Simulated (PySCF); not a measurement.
# C4H9PSi at 2 levels of theory: results, times and hardware

C4H9PSi (SMILES C[SiH2]P1C=C1C) has 15 atoms, and is taken here as neutral and with spin multiplicity 1. An NMR calculation at the PBE0/pcSseg-1 level (161 basis functions) took 20 s in PySCF, on 1 thread of an Intel Xeon Platinum 8488C (Sapphire Rapids). Every run below took under a minute.

Neighbour distances include: Si–P 2.26 Å, C–P 1.85 to 1.86 Å, Si–C 1.90 Å, C–C 1.30 to 1.47 Å. NMR calculations, computed with PySCF 2.14.0 (with in-house routines). Settings: density fitting. Hardware for each run: 1 thread of an Intel Xeon Platinum 8488C (Sapphire Rapids).
- PW91 (pcSseg-0, 80 functions): 9.2 s; mean C shielding 128.9 ppm, mean H shielding 30.76 ppm, HOMO–LUMO gap 4.06 eV
- PBE0 (pcSseg-1, 161 functions; also field gradients): 20 s; mean C shielding 124.8 ppm, mean H shielding 29.19 ppm, HOMO–LUMO gap 5.80 eV

No ratio is drawn from the two times, since the runs differ in settings.

Times are wall-clock times, each measured once on a shared host, where other jobs can slow it. Results belong to these settings; their convergence is not shown here.
